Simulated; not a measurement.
# Timings for Nb3Ga2: PBE and r²SCAN

The system is a crystal of composition Nb3Ga2. A run at the r²SCAN level (5 atoms, 12×12×12 k mesh) needed 23 s, on 1 thread of an AMD EPYC 9R45 (Zen 5). Every run below took under a minute.

Starting cell: 5 atoms, space group I4/mmm, edges of 8.298 Å, angles of 157.8°, 157.8° and 31.6°, 16.30 Å³ per atom. Relaxation of cell and atoms, run with an electronic-structure code. Settings: plane waves to 420 eV with PAW; a 7×7×7 k mesh; no spin polarisation. PBE took 20 s on 1 thread of an AMD EPYC 9R45 (Zen 5). Result: relaxed volume 17.03 Å³/atom, no gap.

Another cell: 5 atoms, space group I4/mmm, edges of 7.504 Å, angles of 153.3°, 153.3° and 38.1°, 17.05 Å³ per atom. Single point with forces and stress, run with an electronic-structure code. Settings: plane waves to 500 eV with PAW; a 12×12×12 k mesh; no spin polarisation. r²SCAN took 23 s on 1 thread of an AMD EPYC 9R45 (Zen 5). Result: no gap, pressure −2.1 GPa, largest force 0.068 eV/Å.

The r²SCAN run was launched with `dft run input.yaml --threads 1 --pin off --max-ram 2560MiB --backend cpu --events-out ev --progress --plain --runs-dir out`.

Each time is the wall time of a single run on a host shared with other jobs, which makes it rough. The times of the program are those of a development build of December 2026. The results hold for the settings shown, and need not be converged.
